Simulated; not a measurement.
# C4H16N4V at 3 levels of theory: results, times and hardware

C4H16N4V has 25 atoms, and is taken here with a charge of +1 and with spin multiplicity 3, which need not be its ground state. A run at the B2PLYP/def2-TZVP level (389 basis functions) needed 46 s, on 6 threads of an Intel Xeon at 2.7 GHz, building on an earlier run. Every run below took under five minutes.

Neighbour distances: V–N 1.86 Å, C–N 1.45 Å, N–H 1.03 Å, C–H 1.11 to 1.12 Å. Single points, run with an electronic-structure code. Settings: def2-TZVP (389 functions); unrestricted; no search from other starts. Each one ran with 6 threads of an Intel Xeon at 2.7 GHz.

| Method | Energy (hartree) | Wall time | Notes |
| --- | --- | --- | --- |
| PBE-D4 | −1324.35370 | 9.5 s | started from an earlier run |
| PBE0-D4 | −1324.36060 | 1.9 min |  |
| B2PLYP | −1324.47901 | 46 s | 13 frozen orbitals; started from an earlier run |

No ratio to PBE-D4 is drawn for PBE0-D4 or B2PLYP, because of different settings or a start from an earlier run.

The B2PLYP run was launched with `dft run in.yaml --threads 6 --pin off --events-out ev --progress --plain --max-ram 7833MiB`.

Times are wall-clock times, each measured once on a host shared with other jobs, which makes it rough. The times of the program are those of a development build of December 2026. Results belong to these settings; their convergence is not shown here.
